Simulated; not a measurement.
# C2H7NSi2: results and run times by method

C2H7NSi2 (SMILES CC1=N[SiH2][SiH2]1) has 12 atoms, and is taken here as neutral and with spin multiplicity 1. A run at the CCSD(T)/def2-TZVPP level (275 basis functions) finished in 42 s, on 4 threads of an Intel Xeon 6975P-C (Granite Rapids). Every run below took under a minute.

Neighbour distances include: Si–Si 2.32 Å, Si–N 1.78 Å, Si–C 1.93 Å, C–N 1.29 Å. Single points, computed with an electronic-structure code. Each one ran with 4 threads of an Intel Xeon 6975P-C (Granite Rapids).

| Method | Basis | Energy (hartree) | Correlation energy (hartree) | HOMO–LUMO gap (eV) | Dipole (D) | Wall time | Notes |
| --- | --- | --- | --- | --- | --- | --- | --- |
| PBE-D4 | def2-TZVPP (275 functions) | −713.73737 | – | 3.39 | 1.51 | 1.6 s | also forces |
| r²SCAN-D4 | def2-TZVPP (275 functions) | −714.07033 | – | 3.80 | 1.59 | 2.6 s | also forces |
| PBE0-D4 | def2-TZVPP (275 functions) | −713.80481 | – | 5.77 | – | 2.0 s |  |
| ωB97M-V | def2-TZVPP (275 functions) | −714.09481 | – | 10.22 | 1.70 | 6.5 s | also forces |
| ωB97X-V | def2-TZVPP (275 functions) | −714.07048 | – | 10.43 | – | 4.5 s |  |
| B2PLYP | def2-TZVPP (275 functions) | −713.84135 | – | – | – | 3.6 s | 13 frozen orbitals |
| MP2 | def2-QZVPP (521 functions) | −713.01239 | −0.81917 | – | – | 16 s | 13 frozen orbitals |
| CCSD(T) | def2-TZVPP (275 functions) | −713.02487 | −0.85553 | – | – | 42 s | 13 frozen orbitals |

At the same numerical settings on the same kind of machine, r²SCAN-D4/def2-TZVPP took about 1.7 times as long as PBE-D4/def2-TZVPP, and ωB97M-V/def2-TZVPP about 4.2 times. No ratio to PBE-D4/def2-TZVPP is drawn for the other higher levels, since the runs differ in settings.

The CCSD(T)/def2-TZVPP run was launched with `dft run in.yaml --threads 4 --pin off --events-out ev --progress --plain --max-ram 10444MiB`.

Times are wall-clock times, each measured once on a host shared with other jobs, which makes it rough. The program was a development build of December 2026, and later builds may differ in speed. Unless noted, its times include a search for a lower state from other starts. Results belong to these settings; their convergence is not shown here.
